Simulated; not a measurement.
# How long does PBE0 take for Be3Te2?

Be3Te2 has 5 atoms, and is taken here as neutral and with spin multiplicity 3, which need not be its ground state. A run at the PBE0-D4/def2-TZVP level (157 basis functions) needed 11 s, on 4 threads of an Arm Neoverse V2. Every run below took under a minute.

Neighbour distances: Be–Te 2.36 Å, Be–Be 2.32 Å. Single points, run with an electronic-structure code. Settings: def2-TZVP (157 functions); unrestricted; no search from other starts; core potential. Each run used 4 threads of an Arm Neoverse V2.
- PBE-D4 (started from an earlier run): 5.5 s; energy −580.23257 hartree
- r²SCAN-D4 (started from an earlier run): 18 s; energy −580.51783 hartree
- PBE0-D4: 11 s; energy −580.28039 hartree

No ratio to PBE-D4 is drawn for r²SCAN-D4 or PBE0-D4, because of different settings or a start from an earlier run.

The PBE0-D4 run was launched with `dft run in.yaml --threads 4 --pin off --events-out ev --progress --plain --max-ram 3916MiB`.

Each time is the wall time of a single run on a shared host, where other jobs can slow it. The program was a development build of December 2026, and later builds may differ in speed. The results hold for the settings shown, and need not be converged.
